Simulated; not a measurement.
# The cost of calculations on B2SiHOCl

B2SiHOCl (SMILES [O+]#[Si][BH-]=BCl) has 6 atoms, and is taken here as neutral and with spin multiplicity 1. A run at the r²SCAN-D4/def2-SVP level (83 basis functions) finished in 2.4 s, on 1 thread of an Arm Neoverse V2.

Neighbour distances include: B–Cl 1.66 Å, Si–O 1.51 Å, B–Si 1.86 Å, B–B 1.51 Å. Single points, run with an electronic-structure code. Each one ran with 1 thread of an Arm Neoverse V2.
- r²SCAN-D4 (def2-SVP, 83 functions; no search from other starts): 2.4 s; energy −874.72016 hartree
- HF (STO-3G, 34 functions): 0.20 s; energy −863.19739 hartree

No cost ratio is given, since the runs differ in settings.

The r²SCAN-D4/def2-SVP run was launched with `dft run input.yaml --threads 1 --pin off --max-ram 2610MiB --events-out events.jsonl --progress --plain --runs-dir runs`.

Each time is the wall time of a single run on a shared host, where other jobs can slow it. The program was a development build of December 2026, and later builds may differ in speed. Unless noted, its times include a search for a lower state from other starts. The results hold for the settings shown, and need not be converged.
